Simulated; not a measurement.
# What PBE and PBE0 cost for B4As5H16

B4As5H16 has 25 atoms, and is taken here as neutral and with spin multiplicity 2. A run at the PBE0-D4/def2-SVP level (296 basis functions) needed 1.7 min, on 4 threads of an Intel Xeon at 2.5 GHz. Every run below took under five minutes.

Neighbour distances: B–As 2.06 to 2.07 Å, As–H 1.52 Å, B–H 1.22 Å. Single points, run with an electronic-structure code. Settings: def2-SVP (296 functions); unrestricted; no search from other starts. Each run used 4 threads of an Intel Xeon at 2.5 GHz.

| Method | Energy (hartree) | Wall time | Notes |
| --- | --- | --- | --- |
| PBE-D4 | −11285.05181 | 28 s | started from an earlier run |
| PBE0-D4 | −11285.42693 | 1.7 min |  |

No cost ratio is given, since the runs differ in settings.

The PBE0-D4 run was launched with `dft run in.yaml --threads 4 --pin off --events-out ev --progress --plain --max-ram 6963MiB`.

Times are wall-clock times, each measured once on a host shared with other jobs, which makes it rough. The times of the program are those of a development build of December 2026. The results hold for the settings shown, and need not be converged.
